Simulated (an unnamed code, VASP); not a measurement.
# How long does r²SCAN take for Cu2CdSi2?

The system is a crystal of composition Cu2CdSi2. A relaxation of cell and atoms at the r²SCAN level (5 atoms, 8×8×8 k mesh) needed 83 min in VASP, with 1 MPI rank on an Intel Xeon.

Starting cell: 5 atoms, space group I4/mmm, edges of 5.510 Å, angles of 138.5°, 138.5° and 60.1°, 14.52 Å³ per atom. Relaxation of cell and atoms, computed with VASP 6.6.1. Settings: plane waves to 660 eV with PAW (Cd, Cu, Si); an 8×8×8 k mesh; no spin polarisation. r²SCAN took 83 min with 1 MPI rank on an Intel Xeon. Result: relaxed volume 15.59 Å³/atom, no gap.

The time of r²SCAN includes a first relaxation with PBE, which took 23 min.

Starting cell: 5 atoms, space group I4/mmm, edges of 5.745 Å, angles of 140.4°, 140.4° and 57.3°, 15.30 Å³ per atom. Relaxation of cell and atoms, run with the unnamed code. Settings: plane waves to 420 eV with PAW; a 14×14×14 k mesh; no spin polarisation; PBEsol. Result: relaxed volume 15.23 Å³/atom, no gap.

Each step of the r²SCAN run was launched with `mpirun -np 1 vasp_std > vasp.out`.

Each time is the wall time of a single run on a shared host, where other jobs can slow it. The unnamed code was a development build of December 2026. The results hold for the settings shown, and need not be converged.
